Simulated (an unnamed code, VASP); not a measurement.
WSe2: results and run times by method

The system is a crystal of composition WSe2. A relaxation of cell and atoms at the r²SCAN+rVV10 level (3 atoms, 10×10×10 k mesh) needed 2.2 h in VASP, with 1 MPI rank on an Intel Xeon (Emerald Rapids).

Starting cell: 3 atoms, space group I4/mmm, edges of 6.567 Å, angles of 153.1°, 153.1° and 38.4°, 19.30 Å³ per atom. Relaxation of cell and atoms, run with VASP 6.6.1. Settings: plane waves to 550 eV with PAW (Se, W_sv); a 10×10×10 k mesh; no spin polarisation. r²SCAN+rVV10 took 2.2 h with 1 MPI rank on an Intel Xeon (Emerald Rapids). Result: relaxed volume 19.59 Å³/atom, no gap.

The time of r²SCAN+rVV10 includes a first relaxation with PBE, which took 44 min.

Starting cell: 6 atoms, space group P1, edges of 6.481, 13.116 and 6.494 Å, angles of 152.7°, 152.7° and 39.2°, 19.27 Å³ per atom. Relaxation of cell and atoms, computed with the unnamed code. Settings: plane waves to 420 eV with PAW; an 8×8×8 k mesh; no spin polarisation; PBEsol. Result: relaxed volume 19.40 Å³/atom, no gap.

Each step of the r²SCAN+rVV10 run was launched with:
    mpirun -np 1 vasp_std > vasp.out

Times are wall-clock times, each measured once on a shared host, where other jobs can slow it. The unnamed code was a development build of December 2026. Results belong to these settings; their convergence is not shown here.
